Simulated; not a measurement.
# CH3ClF3MoN at 2 levels of theory: results, times and hardware

CH3ClF3MoN has 10 atoms, and is taken here with a charge of +1 and with spin multiplicity 2. A run at the ωB97M-V/def2-SVP level (134 basis functions) needed 25 s, on 4 threads of an Intel Xeon Platinum 8488C (Sapphire Rapids). Every run below took under a minute.

Neighbour distances include: Mo–Cl 2.29 Å, Mo–F 1.85 to 1.86 Å, Mo–N 1.67 Å, C–N 1.41 Å. Single points, computed with an electronic-structure code. Settings: def2-SVP (134 functions); unrestricted; core potential. Each one ran with 4 threads of an Intel Xeon Platinum 8488C (Sapphire Rapids).
- r²SCAN (density fitting): 13 s; energy −921.79102 hartree
- ωB97M-V: 25 s; energy −921.67120 hartree

No ratio is drawn from the two times, since the runs differ in settings.

The ωB97M-V run was launched with `dft run in.yaml --threads 4 --pin off --events-out ev --progress --plain --max-ram 11315MiB`.

Times are wall-clock times, each measured once on a host shared with other jobs, which makes it rough. The program was a development build of December 2026, and later builds may differ in speed. Unless noted, its times include a search for a lower state from other starts. The results hold for the settings shown, and need not be converged.
